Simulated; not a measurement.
The cost of calculations on Ni2S

Ni2S has 3 atoms, and is taken here with a charge of +1 and with spin multiplicity 2. A run at the PBE0-D4/def2-TZVP level (127 basis functions) took 63 s, on 4 threads of an Arm Neoverse V1. Every run below took under five minutes.

Neighbour distances: Ni–Ni 2.25 Å, Ni–S 2.07 Å. Single points, computed with an electronic-structure code. Settings: def2-TZVP (127 functions); unrestricted. Hardware for each run: 4 threads of an Arm Neoverse V1.

Method     Energy (hartree)  Wall time  Notes
PBE-D4     −3414.01433       13 s       no search from other starts; started from an earlier run
r²SCAN-D4  −3414.57715       18 s       no search from other starts; started from an earlier run
PBE0-D4    −3413.99461       63 s

No ratio to PBE-D4 is drawn for r²SCAN-D4 or PBE0-D4, because of different settings or a start from an earlier run. ⟨S²⟩ of the unrestricted determinant reaches 1.72, against 0.75 for a pure spin state.

The PBE0-D4 run was launched with:
    dft run in.yaml --threads 4 --pin off --events-out ev --progress --plain --max-ram 3916MiB

Times are wall-clock times, each measured once on a shared host, where other jobs can slow it. The times of the program are those of a development build of December 2026. Unless noted, its times include a search for a lower state from other starts. The results hold for the settings shown, and need not be converged.
